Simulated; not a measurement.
# How long does CCSD(T) take for C2H4F2O?

C2H4F2O (SMILES OC(F)CF) has 9 atoms, and is taken here as neutral and with spin multiplicity 1. A run at the CCSD(T)/def2-TZVPP level (211 basis functions) needed 2.3 min, on 2 threads of an Arm Neoverse V2.

Neighbour distances include: C–F 1.38 Å, C–O 1.37 Å, C–C 1.51 Å, O–H 0.97 Å. Single points, run with an electronic-structure code. Each run used 2 threads of an Arm Neoverse V2.

| Method | Basis | Energy (hartree) | Correlation energy (hartree) | HOMO–LUMO gap (eV) | Dipole (D) | Wall time | Notes |
| --- | --- | --- | --- | --- | --- | --- | --- |
| BLYP-D4 | def2-TZVPP (211 functions) | −353.62394 | – | 7.44 | – | 2.0 s |  |
| revPBE-D4 | def2-TZVPP (211 functions) | −353.57801 | – | 7.54 | – | 2.0 s |  |
| B97M-V | def2-TZVPP (211 functions) | −353.58165 | – | 8.37 | – | 9.0 s |  |
| r²SCAN-D4 | def2-TZVPP (211 functions) | −353.51416 | – | 8.46 | 2.02 | 4.6 s | also forces |
| HSE06-D4 | def2-TZVPP (211 functions) | −353.30351 | – | 9.46 | – | 3.0 s |  |
| LC-ωPBE | def2-TZVPP (211 functions) | −353.48301 | – | 15.37 | – | 2.5 s |  |
| PBE0-D4 | def2-TZVPP (211 functions) | −353.31957 | – | 10.25 | – | 2.8 s |  |
| B2PLYP | def2-TZVPP (211 functions) | −353.45351 | – | – | – | 5.5 s | 5 frozen orbitals |
| MP2 | def2-QZVPP (405 functions) | −353.13258 | −1.16315 | – | – | 20 s | 5 frozen orbitals |
| RPA@PBE | def2-TZVPP (211 functions) | −353.54880 | −1.65480 | – | – | 5.5 s | 5 frozen orbitals |
| CCSD(T) | def2-TZVPP (211 functions) | −353.08380 | −1.13005 | – | – | 2.3 min | 5 frozen orbitals |

At the same numerical settings on the same kind of machine, B2PLYP/def2-TZVPP took about 2.7 times as long as BLYP-D4/def2-TZVPP, RPA@PBE/def2-TZVPP about 2.7 times and CCSD(T)/def2-TZVPP about 66 times. No ratio to BLYP-D4/def2-TZVPP is drawn for r²SCAN-D4/def2-TZVPP or MP2/def2-QZVPP, since the runs differ in settings.

The CCSD(T)/def2-TZVPP run was launched with `dft run in.yaml --threads 2 --pin off --events-out ev --progress --plain --max-ram 4352MiB`.

Times are wall-clock times, each measured once on a host shared with other jobs, which makes it rough. The times of the program are those of a development build of December 2026. Unless noted, its times include a search for a lower state from other starts. The results hold for the settings shown, and need not be converged.
